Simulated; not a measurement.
# Timings for AlSiHClF2: HF and r²SCAN

AlSiHClF2 has 6 atoms, and is taken here with a charge of −1 and with spin multiplicity 1. A run at the r²SCAN-D4/def2-SVPD level (129 basis functions) finished in 3.3 s, on 2 threads of an Intel Xeon Platinum 8375C (Ice Lake). Every run below took under ten seconds.

Neighbour distances: Al–Cl 2.22 Å, Al–Si 2.32 Å, Al–F 1.81 Å, F–H 0.96 Å. No bond of normal length joins AlSiClF and HF, which come within 1.54 Å. Single points, run with an electronic-structure code. Hardware for each run: 2 threads of an Intel Xeon Platinum 8375C (Ice Lake).
- r²SCAN-D4 (def2-SVPD, 129 functions; no search from other starts): 3.3 s; energy −1191.94552 hartree, HOMO–LUMO gap 0.09 eV
- HF (STO-3G, 38 functions): 0.50 s; energy −1175.66185 hartree

No ratio is drawn from the two times, since the runs differ in settings.

The r²SCAN-D4/def2-SVPD run was launched with `dft run input.yaml --threads 2 --pin off --max-ram 4350MiB --events-out events.jsonl --progress --plain --runs-dir runs`.

Each time is the wall time of a single run on a host shared with other jobs, which makes it rough. The program was a development build of December 2026, and later builds may differ in speed. Unless noted, its times include a search for a lower state from other starts. Results belong to these settings; their convergence is not shown here.
